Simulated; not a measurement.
C4H7FSi: results and run times by method

C4H7FSi (SMILES C=C=C[SiH](C)F) has 13 atoms, and is taken here as neutral and with spin multiplicity 1. A run at the CCSD(T)/def2-TZVPP level (295 basis functions) needed 12 min, on 4 threads of an Arm Neoverse V2.

Neighbour distances include: Si–F 1.61 Å, Si–C 1.85 Å, C–C 1.30 Å, Si–H 1.49 Å. Single points, run with an electronic-structure code. Each run used 4 threads of an Arm Neoverse V2.

Method     Basis                       Energy (hartree)  Correlation energy (hartree)  HOMO–LUMO gap (eV)  Dipole (D)  Wall time  Notes
PBE-D4     def2-TZVPP (295 functions)  −545.66207        –                             5.01                1.83        2.7 s      also forces
r²SCAN-D4  def2-TZVPP (295 functions)  −545.95497        –                             5.46                1.88        4.9 s      also forces
B3LYP-D4   def2-TZVPP (295 functions)  −546.16248        –                             6.71                1.90        5.5 s      also forces
PBE0-D4    def2-TZVPP (295 functions)  −545.70878        –                             7.14                –           3.1 s
ωB97X-V    def2-TZVPP (295 functions)  −545.98735        –                             11.64               –           8.5 s
B2PLYP     def2-TZVPP (295 functions)  −545.79811        –                             –                   –           6.5 s      10 frozen orbitals
MP2        def2-QZVPP (565 functions)  −545.17636        −1.08858                      –                   –           25 s       10 frozen orbitals
CCSD(T)    def2-TZVPP (295 functions)  −545.16985        −1.10291                      –                   –           12 min     10 frozen orbitals

With matching settings and hardware, r²SCAN-D4/def2-TZVPP took about 1.8 times as long as PBE-D4/def2-TZVPP, and B3LYP-D4/def2-TZVPP about 2.1 times. No ratio to PBE-D4/def2-TZVPP is drawn for the other higher levels, since the runs differ in settings.

The CCSD(T)/def2-TZVPP run was launched with:
    dft run in.yaml --threads 4 --pin off --events-out ev --progress --plain --max-ram 10444MiB

Times are wall-clock times, each measured once on a shared host, where other jobs can slow it. The program was a development build of December 2026, and later builds may differ in speed. Unless noted, its times include a search for a lower state from other starts. Results belong to these settings; their convergence is not shown here.
